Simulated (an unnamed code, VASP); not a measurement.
# What r²SCAN cost for PbGeBr6

The system is a crystal of composition PbGeBr6. A relaxation of cell and atoms at the r²SCAN+rVV10 level (8 atoms, 4×4×4 k mesh) finished in 76 min in VASP, with 1 MPI rank on an Intel Xeon.

Starting cell: 8 atoms, space group Fm-3m, edges of 7.662 Å, angles of 60°, 39.76 Å³ per atom. Relaxation of cell and atoms, run with VASP 6.6.1. Settings: plane waves to 550 eV with PAW (Br, Ge_d, Pb_d); a 4×4×4 k mesh; no spin polarisation. r²SCAN+rVV10 took 76 min with 1 MPI rank on an Intel Xeon. Result: relaxed volume 40.09 Å³/atom, gap 0.17 eV.

The time of r²SCAN+rVV10 includes a first relaxation with PBE, which took 8.6 min.

Starting cell: 8 atoms, space group P1, edges of 7.615, 7.726 and 7.720 Å, angles of 59.3°, 59.2° and 60°, 39.70 Å³ per atom. Relaxation of cell and atoms, computed with the unnamed code. Further output: fields on a grid. Settings: plane waves to 420 eV with PAW; a 4×4×4 k mesh; no spin polarisation. PBEsol result: relaxed volume 30.01 Å³/atom, gap 0.99 eV.

Each step of the r²SCAN+rVV10 run was launched with `mpirun -np 1 vasp_std > vasp.out`.

Times are wall-clock times, each measured once on a host shared with other jobs, which makes it rough. Gaps are read on the k mesh, which can miss the band edges. The results hold for the settings shown, and need not be converged.
